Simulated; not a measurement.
# The cost of calculations on C40H22O10

C40H22O10 has 72 atoms, and is taken here with a charge of −1 and with spin multiplicity 2. A run at the PBE0-D4/def2-SVP level (810 basis functions) took 32 s, on one NVIDIA H100 GPU and 4 threads of an AMD EPYC 7R13 (Zen 3).

Neighbour distances: C–O 1.36 Å, C–C 1.37 to 1.43 Å, C–H 1.09 Å. Single points, run with an electronic-structure code. Settings: def2-SVP (810 functions); unrestricted; no search from other starts; density fitting. Hardware for each run: one NVIDIA H100 GPU and 4 threads of an AMD EPYC 7R13 (Zen 3).
- PBE-D4 (started from an earlier run): 14 s; energy −2285.48631 hartree
- PBE0-D4: 32 s; energy −2285.52628 hartree

No ratio is drawn from the two times, since the runs differ in settings.

The PBE0-D4 run was launched with `dft run in.yaml --threads 4 --pin off --events-out ev --progress --plain --max-ram 66560MiB --backend cuda --devices 0, --max-vram 37GiB`.

Times are wall-clock times, each measured once on a host shared with other jobs, which makes it rough. Other jobs may have used the GPU too. The program was a development build of December 2026, and later builds may differ in speed. The results hold for the settings shown, and need not be converged.
